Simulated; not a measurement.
# ZrCo: results and run times by method

The system is a crystal of composition ZrCo. A relaxation of cell and atoms at the r²SCAN level (2 atoms, 18×18×18 k mesh) took 3.0 min, on 1 thread of an Arm Neoverse V1. Every run below took under five minutes.

Starting cell: 2 atoms, space group Pm-3m, edges of 3.208 Å, angles of 90°, 16.50 Å³ per atom. Relaxations of cell and atoms, computed with an electronic-structure code. Further output: populations. Settings: an 18×18×18 k mesh; spin-polarised. Hardware for each run: 1 thread of an Arm Neoverse V1.

| Method | Basis | Relaxed volume (Å³/atom) | Gap (eV) | Net moment (μB) | Wall time |
| --- | --- | --- | --- | --- | --- |
| PBE | PAW, 420 eV | 16.32 | none | 0.93 | 1.7 min |
| r²SCAN | PAW, 500 eV | 16.53 | none | 0.98 | 3.0 min |

No ratio is drawn from the two times, since the runs differ in settings.

The r²SCAN run was launched with `dft run input.yaml --threads 1 --pin off --max-ram 2560MiB --backend cpu --events-out ev --progress --plain --runs-dir out`.

Each time is the wall time of a single run on a shared host, where other jobs can slow it. The times of the program are those of a development build of December 2026. With spin, its times can include a search for a lower state. Some runs may not have reached the lowest state. The results hold for the settings shown, and need not be converged.
